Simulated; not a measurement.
# CAlOSi at 2 levels of theory: results, times and hardware

CAlOSi (SMILES O=[C]1[Al][Si]1) has 4 atoms, and is taken here as neutral and with spin multiplicity 2. A run at the r²SCAN-D4/def2-SVP level (64 basis functions) finished in 4.8 s, on 1 thread of an Arm Neoverse V1. Every run below took under ten seconds.

Neighbour distances: Al–Si 2.36 Å, Si–C 1.83 Å, Al–C 2.17 Å, C–O 1.20 Å. Single points, run with an electronic-structure code. Settings: unrestricted. Each one ran with 1 thread of an Arm Neoverse V1.

| Method | Basis | Energy (hartree) | Wall time | Notes |
| --- | --- | --- | --- | --- |
| r²SCAN-D4 | def2-SVP (64 functions) | −644.80930 | 4.8 s | no search from other starts |
| HF | STO-3G (28 functions) | −635.71270 | 1.1 s |  |

No cost ratio is given, since the runs differ in settings. ⟨S²⟩ of the unrestricted determinant reaches 1.86, against 0.75 for a pure spin state.

The r²SCAN-D4/def2-SVP run was launched with `dft run input.yaml --threads 1 --pin off --max-ram 2610MiB --events-out events.jsonl --progress --plain --runs-dir runs`.

Each time is the wall time of a single run on a shared host, where other jobs can slow it. The times of the program are those of a development build of December 2026. Unless noted, its times include a search for a lower state from other starts. The results hold for the settings shown, and need not be converged.
